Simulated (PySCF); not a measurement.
How long does PBE0 take for C8H11BS?

C8H11BS (SMILES B1CCCC1c1cccs1) has 21 atoms, and is taken here as neutral and with spin multiplicity 1. An NMR calculation at the PBE0/pcSseg-1 level (232 basis functions) took 42 s in PySCF, on 1 thread of an Arm Neoverse V2. Every run below took under five minutes.

Neighbour distances include: C–S 1.72 to 1.74 Å, C–C 1.37 to 1.54 Å, B–C 1.56 to 1.57 Å, C–H 1.09 to 1.12 Å. NMR calculations, computed with PySCF 2.14.0 (with in-house routines). Settings: pcSseg-1 (232 functions); density fitting. Each one ran with 1 thread of an Arm Neoverse V2.

Method  Mean C shielding (ppm)  Mean H shielding (ppm)  HOMO–LUMO gap (eV)  Wall time  Notes
KT2     100.4                   27.37                   3.54                59 s
PBE0    96.8                    27.43                   5.71                42 s       continuum solvent, cyclohexane

No cost ratio is given, since the runs differ in settings.

Each time is the wall time of a single run on a host shared with other jobs, which makes it rough. The results hold for the settings shown, and need not be converged.
